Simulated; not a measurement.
# What PBE and MP2 cost for C2H4BN

C2H4BN has 8 atoms, and is taken here with a charge of +1 and with spin multiplicity 2. A run at the MP2/def2-QZVPP level (348 basis functions) took 2.5 min, on 2 threads of an Arm Neoverse V2.

Neighbour distances include: C–N 1.21 to 1.61 Å, C–C 1.60 Å, B–C 1.52 to 1.75 Å, C–H 1.08 Å. Single points, run with an electronic-structure code. Settings: unrestricted. Each one ran with 2 threads of an Arm Neoverse V2.

| Method | Basis | Energy (hartree) | Correlation energy (hartree) | Wall time | Notes |
| --- | --- | --- | --- | --- | --- |
| PBE-D4 | def2-TZVPP (180 functions) | −157.56928 | – | 11 s |  |
| r²SCAN-D4 | def2-TZVPP (180 functions) | −157.67901 | – | 15 s |  |
| B3LYP-D4 | def2-TZVPP (180 functions) | −157.78111 | – | 8.0 s |  |
| PBE0-D4 | def2-TZVPP (180 functions) | −157.57604 | – | 8.0 s |  |
| ωB97M-V | def2-TZVPP (180 functions) | −157.70051 | – | 32 s |  |
| B2PLYP | def2-TZVPP (180 functions) | −157.62935 | – | 13 s | 4 frozen orbitals |
| MP2 | def2-TZVPP (180 functions) | −157.35691 | −0.57970 | 24 s | 4 frozen orbitals |
| MP2 | def2-QZVPP (348 functions) | −157.40091 | −0.61642 | 2.5 min | 4 frozen orbitals |

No ratio to PBE-D4/def2-TZVPP is drawn for the higher levels, because of different settings or searches for a lower state.

The MP2/def2-QZVPP run was launched with `dft run in.yaml --threads 2 --pin off --events-out ev --progress --plain --max-ram 4352MiB`.

Times are wall-clock times, each measured once on a shared host, where other jobs can slow it. The program was a development build of December 2026, and later builds may differ in speed. Unless noted, its times include a search for a lower state from other starts. The results hold for the settings shown, and need not be converged.
